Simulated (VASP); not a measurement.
# What PBE and r²SCAN cost for IrCd

The system is a crystal of composition IrCd. A run at the r²SCAN level (2 atoms, 9×9×6 k mesh) took 57 s in VASP, with 1 MPI rank on an Intel Xeon Platinum 8559C (Emerald Rapids).

Cell: 2 atoms, space group P6/mmm, edges of 3.285, 3.285 and 4.448 Å, angles of 90°, 90° and 120°, 20.79 Å³ per atom. Single points with forces and stress, run with VASP 6.6.1. Settings: plane waves to 520 eV with PAW (Cd, Ir); no spin polarisation.

| Method | k mesh | Gap (eV) | Pressure (GPa) | Wall time | Hardware |
| --- | --- | --- | --- | --- | --- |
| PBE | 8×8×5 | none | 29.5 | 14 s | 1 MPI rank, Intel Xeon Platinum 8375C (Ice Lake) |
| r²SCAN | 9×9×6 | none | 27.0 | 57 s | 1 MPI rank, Intel Xeon Platinum 8559C (Emerald Rapids) |

No cost ratio is given, since the runs differ in hardware and settings.

The starting cell is the same as above. Relaxation of cell and atoms, run with VASP 6.6.1. Settings: plane waves to 600 eV with PAW (Cd, Ir); a 9×9×6 k mesh; no spin polarisation. r²SCAN+rVV10 took 26 min with 1 MPI rank on an Intel Xeon Platinum 8559C (Emerald Rapids). Result: relaxed volume 17.70 Å³/atom, no gap.

The r²SCAN run was launched with `mpirun -np 1 vasp_std > vasp.out`.

Each time is the wall time of a single run on a shared host, where other jobs can slow it. The results hold for the settings shown, and need not be converged.
